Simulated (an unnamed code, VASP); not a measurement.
# How long does HSE06 take for YAl30O48?

The system is a supercell of composition YAl30O48 with a charge of −3 per cell. A run at the HSE06 level (79 atoms, 1×1×1 k mesh) finished in 8.8 min in VASP, on one NVIDIA H100 GPU and 4 MPI ranks on an AMD EPYC 7R13 (Zen 3).

Cell: 79 atoms, edges of 10.361 Å, angles of 55.3°, 8.87 Å³ per atom. Single points with forces and stress, computed with VASP 6.6.1. Settings: a 1×1×1 k mesh; no spin polarisation.
- PBE (plane waves to 520 eV with PAW (Al, O, Y_sv); also fields on a grid): 5.3 min with 1 MPI rank on an AMD EPYC (Zen 5); largest force 0.020 eV/Å
- r²SCAN (plane waves to 580 eV with PAW (Al, O, Y_sv); also fields on a grid): 30 min with 1 MPI rank on an Intel Xeon; largest force 0.301 eV/Å
- HSE06 (plane waves to 520 eV with PAW (Al, O, Y_sv); PRECFOCK = Fast): 8.8 min on one NVIDIA H100 GPU and 4 MPI ranks on an AMD EPYC 7R13 (Zen 3); largest force 0.368 eV/Å

No ratio to PBE is drawn for r²SCAN or HSE06, since the runs differ in hardware and settings. The times of r²SCAN and HSE06 include a first step with PBE, which took 9.3 min and 2.8 min.

The cell is the same as above. Single points with forces, run with the unnamed code. Settings: no spin polarisation. Each one ran with 8 threads of an Arm Neoverse V1.
- PBE (plane waves to 420 eV with PAW (an earlier set); 1×1×1 shifted mesh): gap 5.47 eV, largest force 0.025 eV/Å
- r²SCAN (plane waves to 500 eV with PAW (an earlier set); 1×1×1 mesh): gap 6.04 eV, largest force 0.282 eV/Å
- HSE06 (plane waves to 420 eV with PAW (an earlier set); 1×1×1 mesh): gap 7.10 eV, largest force 0.375 eV/Å

No ratio to PBE is drawn for r²SCAN or HSE06, since the runs differ in settings.

Each step of the HSE06 (VASP) run was launched with `mpirun -np 4 vasp_gam > vasp.out`.

Times are wall-clock times, each measured once on a host shared with other jobs, which makes it rough. Other jobs may have used the GPU too. Gaps lie between the cell's highest filled and lowest empty level on the k mesh. The 1×1×1 mesh is coarse, and a denser one would cost more. Results belong to these settings; their convergence is not shown here.
